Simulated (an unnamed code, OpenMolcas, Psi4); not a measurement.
# CH3OS: results and run times by method

CH3OS has 6 atoms, and is taken here as neutral and with spin multiplicity 2. A run at the CCSD(T)/def2-TZVPP level (146 basis functions) needed 64 s in the unnamed code, on 2 threads of an Arm Neoverse V2. Every run below took under five minutes.

Neighbour distances: C–S 1.83 Å, C–O 1.33 Å, S–H 1.34 Å, C–H 1.10 to 1.11 Å. Single points, run with the unnamed code. Settings: def2-TZVPP (146 functions); unrestricted. Each one ran with 2 threads of an Arm Neoverse V2.

| Method | Energy (hartree) | Correlation energy (hartree) | Wall time | Notes |
| --- | --- | --- | --- | --- |
| PBE-D4 | −513.00902 | – | 4.1 s |  |
| r²SCAN-D4 | −513.22014 | – | 13 s |  |
| B3LYP-D4 | −513.33148 | – | 7.0 s |  |
| PBE0-D4 | −513.04174 | – | 7.5 s |  |
| ωB97M-V | −513.23635 | – | 21 s |  |
| CCSD(T) | −512.61202 | −0.60042 | 64 s | 7 frozen orbitals |

No ratio to PBE-D4 is drawn for the higher levels, because of different settings or searches for a lower state.

Another geometry was used too. Neighbour distances: C–S 1.94 Å, C–O 1.25 Å, S–H 1.33 Å, C–H 1.11 Å. Single points, run with Psi4 1.11. Settings: unrestricted.

| Method | Basis | Energy (hartree) | Correlation energy (hartree) | Dipole (D) | Notes |
| --- | --- | --- | --- | --- | --- |
| PBE | pcseg-2 (136 functions) | −513.01550 | – | 1.38 | also forces |
| TPSS | 6-31G (37 functions) | −513.19689 | – | 1.14 |  |
| B3LYP | 6-31G* (55 functions) | −513.23040 | – | 1.19 | Cartesian functions |
| MP2 | def2-SVP (61 functions) | −512.11929 | −0.47167 | – | 7 frozen orbitals; fitted SCF |

No ratio to PBE/pcseg-2 is drawn for TPSS/6-31G, B3LYP/6-31G* or MP2/def2-SVP, since the runs differ in hardware or settings.

The geometry is the same as just above. Single points with forces, computed with OpenMolcas 26.06. Settings: unrestricted. Each one ran with 1 thread of an Arm Neoverse V1.

| Method | Basis | Energy (hartree) | Dipole (D) |
| --- | --- | --- | --- |
| PBE | 6-31G* (52 functions) | −512.91186 | 1.06 |
| TPSS | 6-31G (37 functions) | −513.19689 | 1.14 |
| B3LYP | 6-31G* (52 functions) | −513.22526 | 1.19 |

The starting geometry is the same as just above. Geometry optimisations, computed with the unnamed code. Settings: unrestricted.

| Method | Basis | Energy (hartree) | Dipole (D) | Wall time | Hardware |
| --- | --- | --- | --- | --- | --- |
| r²SCAN | def2-SVP (61 functions) | −512.94289 | 1.07 | 22 s | 2 threads, Arm Neoverse V1 |
| PBE0-D4 | def2-TZVP (117 functions) | −513.04030 | 1.60 | 76 s | 2 threads, Arm Neoverse V2 |

No cost ratio is given, since the runs differ in hardware and settings.

The CCSD(T)/def2-TZVPP run was launched with `dft run in.yaml --threads 2 --pin off --events-out ev --progress --plain --max-ram 4352MiB`.

Each time is the wall time of a single run on a shared host, where other jobs can slow it. The unnamed code was a development build of December 2026, and later builds may differ in speed. Unless noted, its times include a search for a lower state from other starts. Results belong to these settings; their convergence is not shown here.
